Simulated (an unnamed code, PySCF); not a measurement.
# C6H10: results and run times by method

C6H10 (SMILES C=CC(=C)CC) has 16 atoms, and is taken here as neutral and with spin multiplicity 1. A run at the CCSD(T)/def2-TZVPP level (326 basis functions) took 8.0 s in the unnamed code, on one NVIDIA H100 GPU and 2 threads of an AMD EPYC 7R13 (Zen 3).

Neighbour distances: C–C 1.33 to 1.53 Å, C–H 1.08 to 1.09 Å. Single points, computed with the unnamed code. Each run used one NVIDIA H100 GPU and 2 threads of an AMD EPYC 7R13 (Zen 3).

| Method | Basis | Energy (hartree) | Correlation energy (hartree) | HOMO–LUMO gap (eV) | Dipole (D) | Wall time | Notes |
| --- | --- | --- | --- | --- | --- | --- | --- |
| BLYP-D4 | def2-TZVPP (326 functions) | −234.60749 | – | 3.95 | – | 3.1 s |  |
| revPBE-D4 | def2-TZVPP (326 functions) | −234.67464 | – | 3.99 | – | 2.7 s |  |
| B97M-V | def2-TZVPP (326 functions) | −234.71732 | – | 4.35 | – | 4.7 s |  |
| r²SCAN-D4 | def2-TZVPP (326 functions) | −234.55966 | – | 4.29 | 0.32 | 3.6 s | also forces |
| HSE06-D4 | def2-TZVPP (326 functions) | −234.40579 | – | 5.12 | – | 2.6 s |  |
| PBE0-D4 | def2-TZVPP (326 functions) | −234.42115 | – | 5.89 | – | 3.2 s |  |
| r²SCANh-D4 | def2-TZVPP (326 functions) | −234.55067 | – | 5.01 | – | 2.1 s |  |
| B2PLYP | def2-TZVPP (326 functions) | −234.48251 | – | – | – | 2.8 s | 6 frozen orbitals |
| MP2 | def2-QZVPP (642 functions) | −234.15371 | −1.06350 | – | – | 4.8 s | 6 frozen orbitals |
| RPA@PBE | def2-TZVPP (326 functions) | −234.69234 | −1.66874 | – | – | 5.5 s | 6 frozen orbitals |
| CCSD(T) | def2-TZVPP (326 functions) | −234.18240 | −1.10278 | – | – | 8.0 s | 6 frozen orbitals |

No ratio to BLYP-D4/def2-TZVPP is drawn for the higher levels, because of different settings or a GPU on a shared host.

Another geometry was used too. Neighbour distances: C–C 1.33 to 1.53 Å, C–H 1.08 to 1.09 Å. No bond of normal length joins C6H9 and H, which come within 1.40 Å. The geometry need not be a minimum. Single points, computed with PySCF 2.14.0. Settings: 6-31G* (104 functions). Each run used 1 thread of an Intel Xeon at 2.7 GHz.

| Method | Energy (hartree) | HOMO–LUMO gap (eV) | Dipole (D) | Notes |
| --- | --- | --- | --- | --- |
| revPBE | −234.50251 | 4.12 | 0.10 |  |
| r²SCAN | −234.41751 | 4.41 | 0.10 |  |
| PBE0 | −234.28061 | 6.09 | 0.09 |  |
| B2PLYP | −234.27387 | – | – | 6 frozen orbitals |

The CCSD(T)/def2-TZVPP run was launched with `dft run in.yaml --threads 2 --pin off --events-out ev --progress --plain --max-ram 22528MiB --backend cuda --devices 0, --max-vram 18GiB`.

Each time is the wall time of a single run on a shared host, where other jobs can slow it. Other jobs may have used the GPU too. The unnamed code was a development build of December 2026, and later builds may differ in speed. Unless noted, its times include a search for a lower state from other starts. Results belong to these settings; their convergence is not shown here.
